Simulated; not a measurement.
# Timings for C6H16CoN6S2: PBE, B2PLYP and more

C6H16CoN6S2 has 31 atoms, and is taken here with a charge of +1 and with spin multiplicity 5, which need not be its ground state. A run at the B2PLYP/def2-TZVP level (587 basis functions) took 15 s, on one NVIDIA H100 GPU and 2 threads of an AMD EPYC 7R13 (Zen 3), building on an earlier run. Every run below took under a minute.

Neighbour distances include: Co–N 1.92 to 2.25 Å, C–S 1.60 Å, C–N 1.21 to 1.48 Å, C–C 1.52 Å. Single points, computed with an electronic-structure code. Settings: def2-TZVP (587 functions); unrestricted; no search from other starts; density fitting; started from an earlier run. Each one ran with one NVIDIA H100 GPU and 2 threads of an AMD EPYC 7R13 (Zen 3).
- PBE-D4: 6.0 s; energy −2744.85903 hartree
- r²SCAN-D4: 9.0 s; energy −2745.72406 hartree
- HSE06-D4: 14 s; energy −2744.87222 hartree
- PBE0-D4: 8.5 s; energy −2744.92255 hartree
- ωB97M-V: 25 s; energy −2745.70363 hartree
- B2PLYP (27 frozen orbitals): 15 s; energy −2745.10861 hartree

No ratio to PBE-D4 is drawn for the higher levels, because of a start from an earlier run.

The B2PLYP run was launched with `dft run in.yaml --threads 2 --pin off --events-out ev --progress --plain --max-ram 31744MiB --backend cuda --devices 0, --max-vram 18GiB`.

Times are wall-clock times, each measured once on a shared host, where other jobs can slow it. Other jobs may have used the GPU too. The times of the program are those of a development build of December 2026. Results belong to these settings; their convergence is not shown here.
